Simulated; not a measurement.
# TeO2F2: results and run times by method

TeO2F2 has 5 atoms, and is taken here as neutral and with spin multiplicity 1. A run at the CCSD(T)/def2-TZVPP level (174 basis functions) finished in 90 s, on 4 threads of an Arm Neoverse V2, building on an earlier run. Every run below took under five minutes.

Neighbour distances: Te–F 1.91 Å, Te–O 1.81 Å. Single points, run with an electronic-structure code. Settings: no search from other starts; core potential; started from an earlier run. Each run used 4 threads of an Arm Neoverse V2.

| Method | Basis | Energy (hartree) | Correlation energy (hartree) | HOMO–LUMO gap (eV) | Wall time | Notes |
| --- | --- | --- | --- | --- | --- | --- |
| PBE-D4 | def2-TZVP (174 functions) | −617.91298 | – | 2.80 | 1.2 s |  |
| B97M-V | def2-TZVP (174 functions) | −618.11640 | – | 3.60 | 4.5 s |  |
| r²SCAN-D4 | def2-TZVP (174 functions) | −618.18939 | – | 3.33 | 2.6 s |  |
| B3LYP-D4 | def2-TZVP (174 functions) | −618.31302 | – | 4.89 | 1.8 s |  |
| BHLYP-D4 | def2-TZVP (174 functions) | −617.99095 | – | 8.27 | 2.4 s |  |
| PBE0-D4 | def2-TZVP (174 functions) | −617.88443 | – | 5.50 | 1.9 s |  |
| B2PLYP | def2-TZVP (174 functions) | −617.85723 | – | – | 3.4 s | 8 frozen orbitals |
| MP2 | def2-TZVP (174 functions) | −617.08307 | −1.47800 | – | 2.1 s | 8 frozen orbitals |
| RPA@PBE | def2-TZVP (174 functions) | −617.58999 | −2.09084 | – | 3.5 s | 8 frozen orbitals |
| CCSD(T) | def2-TZVPP (174 functions) | −617.09375 | −1.48869 | – | 90 s | 8 frozen orbitals |

No ratio to PBE-D4/def2-TZVP is drawn for the higher levels, because of different settings or a start from an earlier run.

The CCSD(T)/def2-TZVPP run was launched with `dft run in.yaml --threads 4 --pin off --events-out ev --progress --plain --max-ram 3916MiB`.

Times are wall-clock times, each measured once on a shared host, where other jobs can slow it. The times of the program are those of a development build of December 2026. The results hold for the settings shown, and need not be converged.
